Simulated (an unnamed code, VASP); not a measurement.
# How long does r²SCAN take for InAs3N4?

The system is a crystal of composition InAs3N4. A relaxation of cell and atoms at the r²SCAN+rVV10 level (8 atoms, 6×6×6 k mesh) needed 29 min in VASP, with 1 MPI rank on an AMD EPYC (Zen 5).

Starting cell: 8 atoms, space group I-43m, edges of 4.989 Å, angles of 109.5°, 11.95 Å³ per atom. Relaxation of cell and atoms, run with VASP 6.6.1. Settings: plane waves to 660 eV with PAW (As, In_d, N); a 6×6×6 k mesh; no spin polarisation. r²SCAN+rVV10 took 29 min with 1 MPI rank on an AMD EPYC (Zen 5). Result: relaxed volume 12.20 Å³/atom, no gap.

The time of r²SCAN+rVV10 includes a first relaxation with PBE, which took 2.9 min.

Starting cell: 8 atoms, space group I-43m, edges of 5.545 Å, angles of 109.5°, 16.41 Å³ per atom. Relaxation of cell and atoms, computed with the unnamed code. Settings: plane waves to 420 eV with PAW; a 6×6×6 k mesh; no spin polarisation; PBEsol. Result: relaxed volume 11.95 Å³/atom, no gap.

Each step of the r²SCAN+rVV10 run was launched with `mpirun -np 1 vasp_std > vasp.out`.

Times are wall-clock times, each measured once on a host shared with other jobs, which makes it rough. The unnamed code was a development build of December 2026. Results belong to these settings; their convergence is not shown here.
